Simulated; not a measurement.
# Timings for Zr2Ti22O48: r²SCAN and HSE06

The system is a supercell of composition Zr2Ti22O48. A run at the HSE06 level (72 atoms, 1×1×1 shifted k mesh) took 15 s, on one NVIDIA GB200 GPU and 8 threads of an Arm Neoverse V2. Every run below took under a minute.

Cell: 72 atoms, edges of 9.183, 9.183 and 8.817 Å, angles of 90°, 10.33 Å³ per atom. Single points with forces, populations and analysis of states, run with an electronic-structure code. Settings: a 1×1×1 shifted k mesh; no spin polarisation; symmetry off. Each one ran with one NVIDIA GB200 GPU and 8 threads of an Arm Neoverse V2.

| Method | Basis | Gap (eV) | Largest force (eV/Å) | Wall time |
| --- | --- | --- | --- | --- |
| r²SCAN | PAW, 500 eV | 2.63 | 0.047 | 3.3 s |
| HSE06 | PAW, 420 eV | 3.81 | 0.207 | 15 s |

No ratio is drawn from the two times, since the runs differ in settings.

The HSE06 run was launched with `dft run in.yaml --threads 8 --pin off --max-ram 118750MiB --runs-dir r --events-out ev --progress --plain --backend cuda --devices 0, --max-vram 170GiB`.

Each time is the wall time of a single run on a shared host, where other jobs can slow it. Other jobs may have used the GPU too. The times of the program are those of a development build of December 2026. Gaps lie between the cell's highest filled and lowest empty level on the k mesh. The 1×1×1 mesh is coarse, and a denser one would cost more. Results belong to these settings; their convergence is not shown here.
